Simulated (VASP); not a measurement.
Timings for TcPd: LDA and r²SCAN

The system is a crystal of composition TcPd. A relaxation of cell and atoms at the r²SCAN-D3(BJ) level (4 atoms, 7×7×7 k mesh) needed 26 min in VASP, with 1 MPI rank on an AMD EPYC (Zen 5).

Starting cell: 4 atoms, space group P4/mmm, edges of 3.870 Å, angles of 90°, 14.49 Å³ per atom. Relaxation of cell and atoms, run with VASP 6.6.1. Settings: plane waves to 550 eV with PAW (Pd, Tc_pv); a 7×7×7 k mesh; no spin polarisation. r²SCAN-D3(BJ) took 26 min with 1 MPI rank on an AMD EPYC (Zen 5). Result: relaxed volume 14.24 Å³/atom, no gap.

The time of r²SCAN-D3(BJ) includes a first relaxation with PBE, which took 4.9 min.

Another cell: 4 atoms, space group P4/mmm, edges of 3.814 Å, angles of 90°, 13.87 Å³ per atom. Single point with forces, stress and fields on a grid, computed with VASP 6.6.1. Settings: plane waves to 500 eV with PAW (Pd, Tc_pv); a 5×5×5 k mesh; no spin polarisation. LDA took 23 s with 1 MPI rank on an Intel Xeon Platinum 8481C (Sapphire Rapids). Result: no gap, pressure 0.1 GPa.

Each step of the r²SCAN-D3(BJ) run was launched with:
    mpirun -np 1 vasp_std > vasp.out

Times are wall-clock times, each measured once on a shared host, where other jobs can slow it. The results hold for the settings shown, and need not be converged.
